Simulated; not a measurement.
# Timings for Mg5NiSe6: PBE and r²SCAN

The system is a crystal of composition Mg5NiSe6. A run at the r²SCAN level (12 atoms, 6×6×6 k mesh) took 4.9 min, on 4 threads of an Intel Xeon at 2.7 GHz. Every run below took under ten minutes.

Cell: 12 atoms, space group R-3, edges of 7.414 Å, angles of 53.3°, 20.24 Å³ per atom. Single points with populations, run with an electronic-structure code. Settings: a 6×6×6 k mesh; spin-polarised. Each one ran with 4 threads of an Intel Xeon at 2.7 GHz.

| Method | Basis | Gap (eV) | Pressure (GPa) | Largest force (eV/Å) | Net moment (μB) | Wall time | Notes |
| --- | --- | --- | --- | --- | --- | --- | --- |
| PBE | PAW, 420 eV | 0.56 | – | – | 2.00 | 46 s | started from an earlier run; also analysis of states |
| r²SCAN | PAW, 500 eV | 1.34 | −1.1 | 0.082 | 2.00 | 4.9 min | also forces, stress, bands on a path and DOS |

No ratio is drawn from the two times, since the runs differ in settings.

The r²SCAN run was launched with `dft run input.yaml --threads 4 --pin off --max-ram 8192MiB --backend cpu --events-out ev --progress --plain --runs-dir out`.

Each time is the wall time of a single run on a shared host, where other jobs can slow it. The program was a development build of December 2026, and later builds may differ in speed. With spin, its times can include a search for a lower state. Gaps are read on the k mesh, which can miss the band edges. Some runs may not have reached the lowest state. The results hold for the settings shown, and need not be converged.
